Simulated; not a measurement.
# The cost of calculations on InF3

The system is a crystal of composition InF3. A run at the r²SCAN level (8 atoms, 6×6×6 k mesh) needed 26 s, on 1 thread of an Intel Xeon 6975P-C (Granite Rapids).

Cell: 8 atoms, space group C2/m, edges of 5.817, 5.817 and 5.270 Å, angles of 100.4°, 100.4° and 119.9°, 18.01 Å³ per atom. Single points with forces and stress, run with an electronic-structure code. Settings: a 6×6×6 k mesh; no spin polarisation. Hardware for each run: 1 thread of an Intel Xeon 6975P-C (Granite Rapids).

| Method | Basis | Gap (eV) | Pressure (GPa) | Largest force (eV/Å) | Wall time | Notes |
| --- | --- | --- | --- | --- | --- | --- |
| PBE | PAW, 420 eV | 4.35 | 0.0 | 0.006 | 1.7 min | also bands on a path, DOS, Bader charges, populations and fields on a grid |
| r²SCAN | PAW, 500 eV | 5.08 | −3.7 | 0.404 | 26 s |  |

No cost ratio is given, since the runs differ in settings.

Starting cell: 8 atoms, space group C2/m, edges of 5.741, 5.741 and 5.020 Å, angles of 100.7°, 100.7° and 119.9°, 16.64 Å³ per atom. Relaxation of cell and atoms, run with an electronic-structure code. Settings: plane waves to 500 eV with PAW; a 6×6×6 k mesh; no spin polarisation. r²SCAN+rVV10 took 3.8 min on 4 threads of an AMD EPYC (Zen 3). Result: relaxed volume 14.50 Å³/atom, gap 4.82 eV.

The r²SCAN run was launched with `dft run input.yaml --threads 1 --pin off --max-ram 2560MiB --backend cpu --events-out ev --progress --plain --runs-dir out`.

Times are wall-clock times, each measured once on a host shared with other jobs, which makes it rough. The program was a development build of December 2026, and later builds may differ in speed. Gaps are read on the k mesh, which can miss the band edges. Results belong to these settings; their convergence is not shown here.
